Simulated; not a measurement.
# How long does PBE-QIDH take for CH5ClMoN2O?

CH5ClMoN2O has 11 atoms, and is taken here with a charge of −1 and with spin multiplicity 2. A run at the PBE-QIDH/STO-3G level (61 basis functions) needed 11 s, on 4 threads of an Arm Neoverse V1.

Neighbour distances include: Mo–Cl 2.29 Å, Mo–O 1.68 Å, Mo–N 1.72 to 1.93 Å, C–N 1.42 Å. Single point with forces, computed with an electronic-structure code. Settings: STO-3G (61 functions); unrestricted. PBE-QIDH (23 frozen orbitals) took 11 s on 4 threads of an Arm Neoverse V1. Result: energy −4614.69296 hartree.

Another geometry was used too. Neighbour distances include: Mo–Cl 2.22 Å, Mo–O 1.63 Å, Mo–N 1.76 to 2.15 Å, C–N 1.30 Å. No bond of normal length joins CH4ClMoN2O and H, which come within 1.35 Å. The geometry need not be a minimum. Single point with forces, computed with an electronic-structure code. Settings: def2-mTZVP (151 functions); unrestricted; core potential. CAM-B3LYP took 37 s on 4 threads of an Arm Neoverse V1. Result: energy −754.15171 hartree.

The PBE-QIDH/STO-3G run was launched with `dft run in.yaml --threads 4 --pin off --events-out ev --progress --plain --max-ram 11315MiB`.

Times are wall-clock times, each measured once on a host shared with other jobs, which makes it rough. The program was a development build of December 2026, and later builds may differ in speed. Unless noted, its times include a search for a lower state from other starts. The results hold for the settings shown, and need not be converged.
